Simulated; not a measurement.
Si2NH5O2 at 4 levels of theory: results, times and hardware

Si2NH5O2 has 10 atoms, and is taken here as neutral and with spin multiplicity 1. A geometry optimisation at the B3LYP-D4/STO-3G level (38 basis functions) needed 35 s, on 1 thread of an Arm Neoverse V2.

Neighbour distances at the start include: Si–O 1.61 to 1.63 Å, Si–N 1.54 to 1.58 Å, Si–H 1.45 to 1.50 Å, O–H 1.03 Å. Geometry optimisations, computed with an electronic-structure code.

Method     Basis                     Energy (hartree)  Dipole (D)  Wall time  Hardware                                              Notes
LDA        def2-SVP (103 functions)  −783.03103        1.37        26 s       2 threads, AMD EPYC 9R45 (Zen 5)                      unrestricted
PBE-D4     def2-SVP (103 functions)  −786.37218        1.23        94 s       4 threads, Intel Xeon Platinum 8259CL (Cascade Lake)
r²SCAN-D4  STO-3G (38 functions)     −777.50056        2.52        2.0 min    1 thread, Arm Neoverse V1
B3LYP-D4   STO-3G (38 functions)     −777.61755        2.62        35 s       1 thread, Arm Neoverse V2

No ratio to PBE-D4/def2-SVP is drawn for r²SCAN-D4/STO-3G or B3LYP-D4/STO-3G, since the runs differ in hardware and settings. ⟨S²⟩ of the unrestricted determinant reaches 0.32, against 0.00 for a pure spin state.

The B3LYP-D4/STO-3G run was launched with:
    dft run input.yaml --threads 1 --pin off --max-ram 2048MiB --backend cpu --events-out ev --progress --plain --runs-dir out

Each time is the wall time of a single run on a shared host, where other jobs can slow it. The program was a development build of December 2026, and later builds may differ in speed. Unless noted, its times include a search for a lower state from other starts. Results belong to these settings; their convergence is not shown here.
